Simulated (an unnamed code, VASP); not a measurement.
# Sr7Hf8O24 at 2 levels of theory: results, times and hardware

The system is a supercell of composition Sr7Hf8O24 with a charge of −2 per cell. A relaxation of the atoms at the HSE06 level (39 atoms, 1×1×1 shifted k mesh) took 13 s in the unnamed code, on one NVIDIA GB200 GPU and 8 threads of an Arm Neoverse V2.

Starting cell: 39 atoms, edges of 8.211 Å, angles of 90°, 14.20 Å³ per atom. Relaxation of the atoms, computed with the unnamed code. Further output: populations and analysis of states. Settings: plane waves to 420 eV with PAW; a 1×1×1 shifted k mesh; no spin polarisation; symmetry off. HSE06 took 13 s on one NVIDIA GB200 GPU and 8 threads of an Arm Neoverse V2. Result: gap 6.32 eV.

Cell: 39 atoms, edges of 8.211 Å, angles of 90°, 14.20 Å³ per atom. Its atoms' positions may differ from those above. Single point with forces and stress, computed with VASP 6.6.1. Settings: plane waves to 520 eV with PAW (Hf_pv, O, Sr_sv); a 1×1×1 shifted k mesh; no spin polarisation; symmetry off; PBEsol with 1 MPI rank on an Intel Xeon. Result: largest force 0.097 eV/Å.

The HSE06 run was launched with `dft run in.yaml --threads 8 --pin off --max-ram 118750MiB --runs-dir r --events-out ev --progress --plain --backend cuda --devices 0, --max-vram 170GiB`.

Times are wall-clock times, each measured once on a host shared with other jobs, which makes it rough. Other jobs may have used the GPU too. The unnamed code was a development build of December 2026, and later builds may differ in speed. Gaps lie between the cell's highest filled and lowest empty level on the k mesh. The 1×1×1 mesh is coarse, and a denser one would cost more. The results hold for the settings shown, and need not be converged.
